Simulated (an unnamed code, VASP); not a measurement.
# Timings for SiCF2: PBE, HSE06 and more

The system is a slab of composition SiCF2. A run at the HSE06 level (4 atoms, 6×6×1 k mesh) needed 64 s in the unnamed code, on 4 threads of an Arm Neoverse V2.

Cell: 4 atoms, edges of 3.138, 3.138 and 30.396 Å, angles of 90°, 90° and 120°. Single points, run with the unnamed code. Settings: no spin polarisation.

| Method | Basis | k mesh | Gap (eV) | Largest force (eV/Å) | Wall time | Hardware | Notes |
| --- | --- | --- | --- | --- | --- | --- | --- |
| PBE | PAW, 420 eV | 12×12×1 | 1.94 | 0.615 | 4.3 s | 4 threads, Arm Neoverse V2 | also forces, stress, bands on a path and fields on a grid |
| r²SCAN | PAW, 500 eV | 6×6×1 | 2.34 | 0.011 | 3.9 s | 4 threads, Arm Neoverse V1 | also forces and stress |
| r²SCAN | PAW, 500 eV | 9×9×1 | 2.34 | – | 17 s | 1 × NVIDIA H100 + 2 threads, AMD EPYC 7R13 (Zen 3) | also bands on a path and Wannier functions |
| HF | PAW, 420 eV | 6×6×1 | 11.03 | 1.269 | 75 s | 4 threads, Arm Neoverse V2 | also forces, stress and bands on a path |
| HSE06 | PAW, 420 eV | 6×6×1 | 3.36 | 0.497 | 64 s | 4 threads, Arm Neoverse V2 | also forces, stress, bands on a path and fields on a grid |
| PBE0 | PAW, 420 eV | 6×6×1 | 4.12 | 0.489 | 62 s | 4 threads, Arm Neoverse V2 | also forces, stress and bands on a path |

With matching settings and hardware, PBE0 took about 0.83 times as long as HF. A ratio under one can come from fewer iterations or a quieter host. No ratio to HF is drawn for HSE06, since the runs differ in settings.

The cell is the same as above. Single points with forces and stress, run with VASP 6.6.1. Settings: no spin polarisation. Hardware for each run: 1 MPI rank on an Intel Xeon Platinum 8481C (Sapphire Rapids).

| Method | Basis | k mesh | Gap (eV) | Largest force (eV/Å) |
| --- | --- | --- | --- | --- |
| PBE | PAW (C, F, Si), 520 eV | 12×12×1 | 1.92 | 0.857 |
| r²SCAN | PAW (C, F, Si), 580 eV | 12×12×1 | 2.33 | 0.331 |
| HSE06 | PAW (C, F, Si), 520 eV | 6×6×1 | 3.35 | 0.166 |

The starting cell is the same as above. Relaxation of the atoms and part of the cell, computed with the unnamed code. Further output: fields on a grid. Settings: plane waves to 420 eV with PAW; a 6×6×1 k mesh; no spin polarisation. HSE06 took 3.0 min on 4 threads of an Arm Neoverse V2. Result: gap 3.33 eV.

Another structure of this composition, at the start: 4 atoms, edges of 3.169, 3.169 and 30.396 Å, angles of 90°, 90° and 120°. Relaxations of the atoms and part of the cell, run with the unnamed code. Settings: a 12×12×1 k mesh; no spin polarisation. Each run used 4 threads of an Arm Neoverse V2.

| Method | Basis | Gap (eV) | Wall time |
| --- | --- | --- | --- |
| LDA | PAW, 420 eV | 1.68 | 12 s |
| r²SCAN | PAW, 500 eV | 2.34 | 25 s |

No ratio is drawn from the two times, since the runs differ in settings.

The HSE06 (unnamed code, single point) run was launched with `dft run input.yaml --threads 4 --pin off --max-ram 5529MiB --backend cpu --events-out ev --progress --plain --runs-dir out`.

Each time is the wall time of a single run on a shared host, where other jobs can slow it. Other jobs may have used the GPU too. The times of the unnamed code are those of a development build of December 2026. Gaps lie between the cell's highest filled and lowest empty level on the k mesh. The results hold for the settings shown, and need not be converged.
